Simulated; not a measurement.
# CH5FS2Si at 8 levels of theory: results, times and hardware

CH5FS2Si (SMILES C[Si](F)(S)S) has 10 atoms, and is taken here as neutral and with spin multiplicity 1. A run at the CCSD(T)/def2-TZVPP level (258 basis functions) needed 2.6 min, on 4 threads of an AMD EPYC 7B13 (Zen 3). Every run below took under five minutes.

Neighbour distances include: Si–S 2.12 to 2.13 Å, Si–F 1.60 Å, Si–C 1.85 Å, S–H 1.34 to 1.35 Å. Single points, computed with an electronic-structure code. Each run used 4 threads of an AMD EPYC 7B13 (Zen 3).

| Method | Basis | Energy (hartree) | Correlation energy (hartree) | HOMO–LUMO gap (eV) | Dipole (D) | Wall time | Notes |
| --- | --- | --- | --- | --- | --- | --- | --- |
| PBE-D4 | def2-TZVPP (258 functions) | −1226.44731 | – | 5.68 | 1.17 | 2.7 s | also forces |
| r²SCAN-D4 | def2-TZVPP (258 functions) | −1226.94399 | – | 6.32 | 1.21 | 5.5 s | also forces |
| PBE0-D4 | def2-TZVPP (258 functions) | −1226.54911 | – | 7.88 | – | 4.1 s |  |
| ωB97M-V | def2-TZVPP (258 functions) | −1226.97330 | – | 11.86 | 1.19 | 13 s | also forces |
| ωB97X-V | def2-TZVPP (258 functions) | −1226.87366 | – | 12.34 | – | 9.0 s |  |
| B2PLYP | def2-TZVPP (258 functions) | −1226.61868 | – | – | – | 6.0 s | 17 frozen orbitals |
| MP2 | def2-QZVPP (474 functions) | −1225.48090 | −0.97800 | – | – | 22 s | 17 frozen orbitals |
| CCSD(T) | def2-TZVPP (258 functions) | −1225.45640 | −0.99175 | – | – | 2.6 min | 17 frozen orbitals |

On like hardware and at like settings, r²SCAN-D4/def2-TZVPP took about 2.1 times as long as PBE-D4/def2-TZVPP, and ωB97M-V/def2-TZVPP about 4.7 times. No ratio to PBE-D4/def2-TZVPP is drawn for the other higher levels, since the runs differ in settings.

The CCSD(T)/def2-TZVPP run was launched with `dft run in.yaml --threads 4 --pin off --events-out ev --progress --plain --max-ram 10444MiB`.

Times are wall-clock times, each measured once on a shared host, where other jobs can slow it. The program was a development build of December 2026, and later builds may differ in speed. Unless noted, its times include a search for a lower state from other starts. Results belong to these settings; their convergence is not shown here.
